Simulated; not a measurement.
# How long does r²SCAN take for GaSnGeH3O?

GaSnGeH3O has 7 atoms, and is taken here as neutral and with spin multiplicity 1. A run at the r²SCAN-D4/def2-SVP level (119 basis functions) finished in 2.9 s, on 2 threads of an Arm Neoverse V1.

Neighbour distances include: Sn–Ge 2.66 Å, Sn–O 2.55 Å, Ge–O 1.79 Å, Ga–O 1.83 Å. No bond of normal length joins GaSnGeHO, H and H, which come within 0.84 Å. Single points, computed with an electronic-structure code. Hardware for each run: 2 threads of an Arm Neoverse V1.

| Method | Basis | Energy (hartree) | Wall time | Notes |
| --- | --- | --- | --- | --- |
| r²SCAN-D4 | def2-SVP (119 functions) | −4292.64304 | 2.9 s | no search from other starts; core potential |
| HF | STO-3G (71 functions) | −9991.37966 | 7.8 s |  |

No ratio is drawn from the two times, since the runs differ in settings.

The r²SCAN-D4/def2-SVP run was launched with `dft run input.yaml --threads 2 --pin off --max-ram 4350MiB --events-out events.jsonl --progress --plain --runs-dir runs`.

Times are wall-clock times, each measured once on a shared host, where other jobs can slow it. The program was a development build of December 2026, and later builds may differ in speed. Unless noted, its times include a search for a lower state from other starts. Results belong to these settings; their convergence is not shown here.
